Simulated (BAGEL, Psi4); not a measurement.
# How long does CCSD take for BSiH2F2?

BSiH2F2 has 6 atoms, and is taken here with a charge of −1 and with spin multiplicity 1. A run at the CCSD/def2-SVPD level (106 basis functions) took 31 s in Psi4, on 1 thread of an Intel Xeon 6975P-C (Granite Rapids). Every run below took under a minute.

Neighbour distances: B–Si 1.90 Å, B–F 1.34 Å, Si–H 1.46 Å. Single points, run with BAGEL 1.2.2. Settings: def2-SVPD (106 functions); density fitting with qzvpp-jkfit. Hardware for each run: 1 thread of an Arm Neoverse V2.
- HF: 1.0 s; energy −513.47644 hartree, HOMO–LUMO gap 7.04 eV
- B3LYP: 11 s; energy −515.11379 hartree, HOMO–LUMO gap 3.45 eV
- PBE0: 8.4 s; energy −514.73908 hartree, HOMO–LUMO gap 3.90 eV

No ratio to HF is drawn for B3LYP or PBE0, because of a very short run. The highest filled level lies above zero in at least one run, where the extra charge is then held only by the finite basis.

The geometry is the same as above. Single point, computed with Psi4 1.11. Settings: def2-SVPD (106 functions). CCSD (8 frozen orbitals) took 31 s on 1 thread of an Intel Xeon 6975P-C (Granite Rapids). Result: energy −514.09356 hartree, correlation energy −0.61694 hartree.

The CCSD run was launched with `psi4 -i calc.dat -o calc.out -n 1`.

Times are wall-clock times, each measured once on a host shared with other jobs, which makes it rough. Results belong to these settings; their convergence is not shown here.
